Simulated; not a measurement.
# Timings for InHBrCl3: HF and B3LYP

InHBrCl3 has 6 atoms, and is taken here as neutral and with spin multiplicity 1. A geometry optimisation at the B3LYP-D4/def2-SVP level (117 basis functions) needed 22 s, on 4 threads of an Arm Neoverse V1. Every run below took under a minute.

Neighbour distances at the start: In–Cl 2.33 to 2.42 Å, Br–H 1.51 Å. No bond of normal length joins InCl3 and HBr, which come within 2.57 Å. Geometry optimisation, computed with an electronic-structure code. Settings: def2-SVP (117 functions); core potential. B3LYP-D4 took 22 s on 4 threads of an Arm Neoverse V1. Result: energy −4145.04899 hartree, dipole 2.59 D.

Neighbour distances at the start: In–Cl 2.32 to 2.41 Å, Br–H 1.49 Å. No bond of normal length joins InCl3 and HBr, which come within 2.57 Å. Geometry optimisation, computed with an electronic-structure code. Settings: def2-SVP (117 functions); core potential. HF took 22 s on 2 threads of an Arm Neoverse V1. Result: energy −4140.13234 hartree, dipole 2.99 D.

The B3LYP-D4 run was launched with `dft run input.yaml --threads 4 --pin off --max-ram 5120MiB --backend cpu --events-out ev --progress --plain --runs-dir out`.

Each time is the wall time of a single run on a host shared with other jobs, which makes it rough. The times of the program are those of a development build of December 2026. Unless noted, its times include a search for a lower state from other starts. Results belong to these settings; their convergence is not shown here.
